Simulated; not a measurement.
# The cost of calculations on LuPd2Sn

The system is a crystal of composition LuPd2Sn. A relaxation of cell and atoms at the r²SCAN level (4 atoms, 12×12×12 k mesh) finished in 2.9 min, on 1 thread of an Arm Neoverse V2. Every run below took under five minutes.

Starting cell: 4 atoms, space group Fm-3m, edges of 4.764 Å, angles of 60°, 19.11 Å³ per atom. Relaxations of cell and atoms, run with an electronic-structure code. Settings: a 12×12×12 k mesh; no spin polarisation.

| Method | Basis | Relaxed volume (Å³/atom) | Gap (eV) | Wall time | Hardware |
| --- | --- | --- | --- | --- | --- |
| PBE | PAW, 420 eV | 19.02 | none | 83 s | 1 thread, Arm Neoverse V1 |
| r²SCAN | PAW, 500 eV | 18.51 | none | 2.9 min | 1 thread, Arm Neoverse V2 |

No ratio is drawn from the two times, since the runs differ in hardware and settings.

The r²SCAN run was launched with `dft run input.yaml --threads 1 --pin off --max-ram 2560MiB --backend cpu --events-out ev --progress --plain --runs-dir out`.

Each time is the wall time of a single run on a host shared with other jobs, which makes it rough. The times of the program are those of a development build of December 2026. Results belong to these settings; their convergence is not shown here.
